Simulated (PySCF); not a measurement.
C4H6FO3S at 2 levels of theory: results, times and hardware

C4H6FO3S (SMILES O=S(=O)([O-])C1CCC1F) has 15 atoms, and is taken here with a charge of −1 and with spin multiplicity 1. An NMR calculation at the PBE0/pcSseg-1 level (190 basis functions) needed 28 s in PySCF, on 1 thread of an Arm Neoverse V1. Every run below took under a minute.

Neighbour distances include: S–O 1.45 to 1.46 Å, C–S 1.86 Å, C–F 1.38 Å, C–C 1.51 to 1.54 Å. NMR calculations, run with PySCF 2.14.0 (with in-house routines). Settings: pcSseg-1 (190 functions); density fitting. Each one ran with 1 thread of an Arm Neoverse V1.

Method  Mean C shielding (ppm)  Mean H shielding (ppm)  HOMO–LUMO gap (eV)  Wall time  Notes
B97-2   134.9                   28.99                   6.35                26 s
PBE0    135.5                   28.88                   6.63                28 s       also field gradients

No cost ratio is given, since the runs differ in settings.

Each time is the wall time of a single run on a shared host, where other jobs can slow it. The results hold for the settings shown, and need not be converged.
